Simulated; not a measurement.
# Timings for C3H3LiSi: HF and r²SCAN

C3H3LiSi has 8 atoms, and is taken here as neutral and with spin multiplicity 1. A run at the r²SCAN-D4/def2-SVP level (84 basis functions) finished in 1.3 s, on 2 threads of an Arm Neoverse V2. Every run below took under ten seconds.

Neighbour distances include: Si–C 1.93 Å, C–C 1.21 to 1.46 Å, Li–C 1.84 Å, Si–H 1.50 Å. Single points, computed with an electronic-structure code. Hardware for each run: 2 threads of an Arm Neoverse V2.
- r²SCAN-D4 (def2-SVP, 84 functions; no search from other starts): 1.3 s; energy −412.71405 hartree
- HF (STO-3G, 32 functions): 0.10 s; energy −406.74730 hartree

No ratio is drawn from the two times, since the runs differ in settings.

The r²SCAN-D4/def2-SVP run was launched with `dft run input.yaml --threads 2 --pin off --max-ram 4350MiB --events-out events.jsonl --progress --plain --runs-dir runs`.

Times are wall-clock times, each measured once on a shared host, where other jobs can slow it. The program was a development build of December 2026, and later builds may differ in speed. Unless noted, its times include a search for a lower state from other starts. Results belong to these settings; their convergence is not shown here.
